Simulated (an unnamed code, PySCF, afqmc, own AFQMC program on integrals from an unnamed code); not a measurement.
# The cost of calculations on P2H3

P2H3 has 5 atoms, and is taken here as neutral and with spin multiplicity 2. A run at the CCSDT(Q)/def2-TZVP level (92 basis functions) took 25 s in the unnamed code, on one NVIDIA H100 GPU and 1 thread of an AMD EPYC 7R13 (Zen 3). Every run below took under five minutes.

Neighbour distances: P–P 2.09 Å, P–H 1.37 to 1.40 Å. Single points, run with the unnamed code. Settings: STO-3G (21 functions); unrestricted. Hardware for each run: 1 thread of an Intel Xeon 6975P-C (Granite Rapids).

| Method | Energy (hartree) | Correlation energy (hartree) | Wall time | Notes |
| --- | --- | --- | --- | --- |
| BLYP | −676.62256 | – | 0.99 s |  |
| PBE | −676.35454 | – | 0.94 s |  |
| r²SCAN | −676.66884 | – | 2.5 s |  |
| HF | −675.52851 | – | 0.10 s |  |
| B3LYP | −676.71320 | – | 0.92 s |  |
| HSE06 | −676.44648 | – | 1.2 s |  |
| PBE0 | −676.46032 | – | 0.96 s |  |
| B2PLYP | −676.39471 | – | 0.98 s | 10 frozen orbitals |
| MP2 | −675.58507 | −0.05657 | 0.12 s | 10 frozen orbitals |
| RPA@PBE | −675.66158 | −0.14670 | 1.1 s | 10 frozen orbitals |
| CCSD(T) | −675.61186 | −0.08336 | 0.18 s | 10 frozen orbitals |
| CCSDT | −675.61201 | −0.08351 | 0.34 s | 10 frozen orbitals |
| CCSDT(Q) | −675.61203 | −0.08352 | 0.48 s | 10 frozen orbitals |
| CCSDTQ | −675.61203 | −0.08352 | 19 s | 10 frozen orbitals |
| full CI | −675.61203 | – | 0.80 s | 10 frozen orbitals |

No ratio to PBE is drawn for the higher levels, because of different settings or searches for a lower state. CCSDTQ lies 0.17 millihartree below CCSD(T).

Another geometry was used too. Neighbour distances: P–P 2.19 Å, P–H 1.43 Å. Single point, computed with afqmc (an in-house AFQMC program). Settings: def2-TZVP (92 functions); unrestricted; 13 correlated electrons; integrals made beforehand. AFQMC/CISD (phaseless, with the CISD trial state; statistical error 0.20 millihartree) result: energy −683.55415 hartree.

The geometry is the same as just above. Single points, computed with the unnamed code. Settings: unrestricted.

| Method | Basis | Energy (hartree) | Correlation energy (hartree) | Wall time | Hardware | Notes |
| --- | --- | --- | --- | --- | --- | --- |
| PBE | def2-TZVP (92 functions) | −684.16882 | – | 1.3 s | 1 thread, AMD EPYC 7R13 (Zen 3) |  |
| CCSD(T) | def2-TZVPP (126 functions) | −683.56588 | −0.34572 | 4.7 s | 1 × NVIDIA H100 + 1 thread, AMD EPYC 7R13 (Zen 3) | 10 frozen orbitals |
| CCSDT(Q) | def2-TZVP (92 functions) | −683.55476 | −0.33545 | 25 s | 1 × NVIDIA H100 + 1 thread, AMD EPYC 7R13 (Zen 3) | 10 frozen orbitals |

No ratio to PBE/def2-TZVP is drawn for CCSD(T)/def2-TZVPP or CCSDT(Q)/def2-TZVP, since the runs differ in hardware or settings.

Another geometry was used too. Neighbour distances: P–P 2.17 Å, P–H 1.42 Å. Single points, computed with PySCF 2.14.0. Settings: aug-cc-pVDZ (81 functions); unrestricted. Hardware for each run: 1 thread of an Arm Neoverse V1.

| Method | Energy (hartree) | Correlation energy (hartree) | Dipole (D) | Notes |
| --- | --- | --- | --- | --- |
| PBE | −684.14873 | – | 0.94 |  |
| r²SCAN | −684.41772 | – | 0.94 |  |
| PBE0 | −684.21167 | – | 0.91 |  |
| B2PLYP | −684.20190 | – | – | 10 frozen orbitals |
| CCSD(T) | −683.49355 | −0.29068 | – | 10 frozen orbitals |

No ratio to PBE is drawn for the higher levels, since the runs differ in settings.

The CCSDT(Q)/def2-TZVP run was launched with `dft run in.yaml --threads 1 --pin off --events-out ev --progress --plain --max-ram 16896MiB --backend cuda --devices 0, --max-vram 18GiB`.

Times are wall-clock times, each measured once on a shared host, where other jobs can slow it. Other jobs may have used the GPU too. The times of the unnamed code are those of a development build of December 2026. Unless noted, its times include a search for a lower state from other starts. The results hold for the settings shown, and need not be converged.
